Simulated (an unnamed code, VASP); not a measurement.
# What PBE and HSE06 cost for In2PN

The system is a crystal of composition In2PN. A run at the HSE06 level (8 atoms, 4×2×2 k mesh) needed 84 s in the unnamed code, on 4 threads of an Intel Xeon Platinum 8259CL (Cascade Lake).

Cell: 8 atoms, space group Pmc2_1, edges of 3.845, 6.672 and 6.290 Å, angles of 90°, 20.17 Å³ per atom. Single points with forces, stress and bands on a path, run with the unnamed code. Settings: no spin polarisation. Each run used 4 threads of an Intel Xeon Platinum 8259CL (Cascade Lake).

| Method | Basis | k mesh | Gap (eV) | Pressure (GPa) | Largest force (eV/Å) | Wall time |
| --- | --- | --- | --- | --- | --- | --- |
| PBE | PAW, 420 eV | 6×4×4 | none | 2.5 | 0.056 | 14 s |
| r²SCAN | PAW, 500 eV | 6×4×4 | none | 0.0 | 0.004 | 14 s |
| HSE06 | PAW, 420 eV | 4×2×2 | 0.24 | −0.8 | 0.037 | 84 s |

No ratio to PBE is drawn for r²SCAN or HSE06, since the runs differ in settings.

The cell is the same as above. Single points with forces and stress, run with VASP 6.6.1.

| Method | Basis | k mesh | Gap (eV) | Pressure (GPa) | Largest force (eV/Å) | Notes |
| --- | --- | --- | --- | --- | --- | --- |
| PBE+SOC | PAW (In_d, N, P), 600 eV | 6×4×4 | – | 2.5 | 0.078 | noncollinear spin; also populations |
| r²SCAN | PAW (In_d, N, P), 660 eV | 6×4×4 | 0.03 | 0.1 | 0.048 | no spin polarisation |
| HSE06 | PAW (In_d, N, P), 520 eV | 4×2×2 | 0.24 | −0.8 | 0.062 | no spin polarisation |

Starting cell: 8 atoms, space group Pmc2_1, edges of 3.881, 6.742 and 6.344 Å, angles of 90°, 20.75 Å³ per atom. Relaxation of cell and atoms, run with the unnamed code. Settings: plane waves to 500 eV with PAW; a 6×4×4 k mesh; no spin polarisation. r²SCAN took 48 s on 4 threads of an Intel Xeon Platinum 8259CL (Cascade Lake). Result: relaxed volume 20.17 Å³/atom, gap 0.03 eV.

The HSE06 (unnamed code) run was launched with `dft run input.yaml --threads 4 --pin off --max-ram 6451MiB --backend cpu --events-out ev --progress --plain --runs-dir out`.

Each time is the wall time of a single run on a host shared with other jobs, which makes it rough. The unnamed code was a development build of December 2026, and later builds may differ in speed. Gaps are read on the k mesh, which can miss the band edges. Results belong to these settings; their convergence is not shown here.
